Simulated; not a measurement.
# OsN5H12OCl3: results and run times by method

The system is a periodic cell of composition OsN5H12OCl3. A run at the r²SCAN level (22 atoms, 5×5×5 k mesh) needed 69 s, on 1 thread of an Intel Xeon Platinum 8259CL (Cascade Lake). Every run below took under five minutes.

Cell: 22 atoms, space group I4mm, edges of 6.918 Å, angles of 113.1°, 113.1° and 102.5°, 11.46 Å³ per atom. Single points with forces, stress, populations and field gradients, computed with an electronic-structure code. Settings: a 5×5×5 k mesh; no spin polarisation. Hardware for each run: 1 thread of an Intel Xeon Platinum 8259CL (Cascade Lake).

| Method | Basis | Gap (eV) | Pressure (GPa) | Largest force (eV/Å) | Wall time |
| --- | --- | --- | --- | --- | --- |
| PBE | PAW, 420 eV | 2.39 | −0.1 | 0.848 | 36 s |
| r²SCAN | PAW, 500 eV | 2.70 | −2.7 | 1.683 | 69 s |

No cost ratio is given, since the runs differ in settings. The forces show that the atoms are well away from equilibrium.

The r²SCAN run was launched with `dft run input.yaml --threads 1 --pin off --max-ram 2560MiB --backend cpu --events-out ev --progress --plain --runs-dir out`.

Times are wall-clock times, each measured once on a shared host, where other jobs can slow it. The program was a development build of December 2026, and later builds may differ in speed. Gaps are read on the k mesh, which can miss the band edges. Results belong to these settings; their convergence is not shown here.
